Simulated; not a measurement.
# B14: results and run times by method

B14 has 14 atoms, and is taken here as neutral and with spin multiplicity 1. A run at the PBE0-D4/def2-TZVP level (434 basis functions) took 17 s, on 4 threads of an Arm Neoverse V1, building on an earlier run.

Neighbour distances: B–B 1.52 to 1.96 Å. Single points, computed with an electronic-structure code. Settings: def2-TZVP (434 functions); no search from other starts; started from an earlier run. Each run used 4 threads of an Arm Neoverse V1.
- PBE-D4 (also forces): 12 s; energy −347.14842 hartree, HOMO–LUMO gap 1.37 eV, dipole 1.08 D
- r²SCAN-D4: 16 s; energy −347.44586 hartree, HOMO–LUMO gap 1.56 eV
- PBE0-D4: 17 s; energy −347.18585 hartree, HOMO–LUMO gap 2.83 eV

No ratio to PBE-D4 is drawn for r²SCAN-D4 or PBE0-D4, since the runs differ in settings.

The PBE0-D4 run was launched with `dft run in.yaml --threads 4 --pin off --events-out ev --progress --plain --max-ram 6963MiB`.

Each time is the wall time of a single run on a host shared with other jobs, which makes it rough. The times of the program are those of a development build of December 2026. Results belong to these settings; their convergence is not shown here.
